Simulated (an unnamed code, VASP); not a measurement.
# CdSe at 8 levels of theory: results, times and hardware

The system is a crystal of composition CdSe. A run at the G₀W₀@PBE level (4 atoms, 6×6×2 k mesh) finished in 33 s in the unnamed code, on one NVIDIA H100 GPU and 2 threads of an AMD EPYC 7R13 (Zen 3).

Cell: 4 atoms, space group P6_3mc, edges of 4.341, 4.341 and 7.077 Å, angles of 90°, 90° and 120°, 28.87 Å³ per atom. Single points, run with the unnamed code. Settings: no spin polarisation.

| Method | Basis | k mesh | Gap (eV) | Pressure (GPa) | Wall time | Hardware | Notes |
| --- | --- | --- | --- | --- | --- | --- | --- |
| PBE | PAW, 420 eV | 6×6×4 | 0.61 | 1.5 | 2.8 s | 4 threads, Arm Neoverse V1 | also forces and stress |
| r²SCAN | PAW, 500 eV | 6×6×4 | 1.10 | 0.0 | 8.6 s | 2 threads, Arm Neoverse V2 | also forces and stress |
| HF | PAW, 420 eV | 6×6×4 | 7.58 | 4.5 | 1.8 min | 4 threads, Arm Neoverse V2 | also forces, stress and bands on a path |
| HSE06 | PAW, 420 eV | 6×6×4 | 1.54 | 0.2 | 89 s | 4 threads, Arm Neoverse V2 | also forces, stress and bands on a path |
| PBE0 | PAW, 420 eV | 6×6×4 | 2.14 | 0.1 | 99 s | 4 threads, Arm Neoverse V2 | also forces, stress and bands on a path |
| G₀W₀@PBE | PAW, 420 eV | 6×6×2 | 1.20 | – | 33 s | 1 × NVIDIA H100 + 2 threads, AMD EPYC 7R13 (Zen 3) | 481 empty bands; screening to 150 eV; contour deformation |

On like hardware and at like settings, PBE0 took about as long as HF. No ratio to HF is drawn for G₀W₀@PBE, since the runs differ in hardware and settings. The gap is 0.93 eV wider with HSE06 than with PBE. The 1.20 eV of G₀W₀@PBE is a quasiparticle gap; its starting point has 0.61 eV.

Starting cell: 4 atoms, space group P6_3mc, edges of 4.300, 4.300 and 7.020 Å, angles of 90°, 90° and 120°, 28.10 Å³ per atom. Relaxations of cell and atoms, computed with the unnamed code. Settings: no spin polarisation.

| Method | Basis | k mesh | Relaxed volume (Å³/atom) | Gap (eV) | Wall time | Hardware | Notes |
| --- | --- | --- | --- | --- | --- | --- | --- |
| PBE | PAW, 420 eV | 7×7×4 | 29.76 | 0.54 | 39 s | 2 threads, Intel Xeon at 2.5 GHz (Skylake/Cascade Lake) |  |
| r²SCAN-D4 | PAW, 500 eV | 7×7×4 | 28.54 | 1.13 | 21 s | 2 threads, Intel Xeon 6975P-C (Granite Rapids) | also fields on a grid |
| PBE0 | PAW, 420 eV | 4×4×2 | 28.97 | 2.19 | 2.2 min | 2 threads, Arm Neoverse V1 | also fields on a grid |

No ratio to PBE is drawn for r²SCAN-D4 or PBE0, since the runs differ in hardware and settings.

The cell is the same as at the start just above. Single points, computed with VASP 6.6.1. Settings: no spin polarisation.

| Method | Basis | k mesh | Gap (eV) | Pressure (GPa) | Largest force (eV/Å) | Hardware | Notes |
| --- | --- | --- | --- | --- | --- | --- | --- |
| PBE | PAW (Cd, Se), 520 eV | 6×6×3 | 0.70 | 3.3 | 0.292 | 4 MPI ranks, AMD EPYC 7R13 (Zen 3) | also forces, stress and fields on a grid |
| r²SCAN | PAW (Cd, Se), 520 eV | 6×6×3 | 1.19 | 1.9 | 0.287 | 4 MPI ranks, AMD EPYC 7R13 (Zen 3) | also forces, stress and fields on a grid |
| HF | PAW (Cd, Se), 520 eV | 4×4×2 | 7.91 | 5.9 | 0.325 | 1 MPI rank, Intel Xeon 6975P-C (Granite Rapids) | also forces and stress |
| HSE06 | PAW (Cd, Se), 520 eV | 4×4×2 | 1.66 | 2.1 | 0.298 | 1 × NVIDIA H100 + 1 MPI rank, AMD EPYC 7R13 (Zen 3) | also forces and stress |
| PBE0 | PAW (Cd, Se), 520 eV | 4×4×2 | 2.35 | 1.9 | 0.300 | 1 MPI rank, Intel Xeon Platinum 8259CL (Cascade Lake) | also forces and stress |
| G₀W₀@PBE | PAW (Cd_GW, Se_GW), 500 eV | 4×4×2 | 1.36 | – | – | 4 MPI ranks, Intel Xeon 6975P-C (Granite Rapids) | 353 bands; screening to 120 eV; PRECFOCK = Fast |
| evGW₀@PBE | PAW (Cd_GW, Se_GW), 500 eV | 4×4×2 | 1.53 | – | – | 4 MPI ranks, Intel Xeon Platinum 8375C (Ice Lake) | 353 bands; screening to 120 eV; 4 iterations; PRECFOCK = Fast |

The gap is 0.49 eV wider with r²SCAN than with PBE. The 1.36 eV of G₀W₀@PBE is a quasiparticle gap; its starting point has 0.69 eV.

Each step of the evGW₀@PBE run was launched with `mpirun -np 4 vasp_std > vasp.out`.

Each time is the wall time of a single run on a host shared with other jobs, which makes it rough. Other jobs may have used the GPU too. The times of the unnamed code are those of a development build of December 2026. Gaps are read on the k mesh, which can miss the band edges. The results hold for the settings shown, and need not be converged.
